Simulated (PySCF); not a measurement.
The cost of calculations on C3H6BrFSi

C3H6BrFSi (SMILES C=CC[SiH](F)Br) has 12 atoms, and is taken here as neutral and with spin multiplicity 1. An NMR calculation at the B3LYP/pcSseg-1 level (163 basis functions) finished in 28 s in PySCF, on 1 thread of an Arm Neoverse V1. Every run below took under a minute.

Neighbour distances include: Si–Br 2.22 Å, Si–F 1.62 Å, Si–C 1.87 Å, C–C 1.34 to 1.50 Å. NMR calculations, run with PySCF 2.14.0 (with in-house routines). Settings: pcSseg-1 (163 functions); density fitting.

Method  Mean C shielding (ppm)  Mean H shielding (ppm)  HOMO–LUMO gap (eV)  Wall time  Hardware
BP86    82.5                    26.85                   5.21                25 s       1 thread, Arm Neoverse V1
PBE     82.8                    26.78                   5.20                26 s       1 thread, Arm Neoverse V1
B3LYP   81.4                    27.09                   6.90                28 s       1 thread, Arm Neoverse V1
PBE0    86.9                    26.88                   7.32                14 s       1 thread, Arm Neoverse V2

With matching settings and hardware, B3LYP took about 1.1 times as long as PBE. No ratio to PBE is drawn for PBE0, since the runs differ in hardware.

Times are wall-clock times, each measured once on a shared host, where other jobs can slow it. The results hold for the settings shown, and need not be converged.
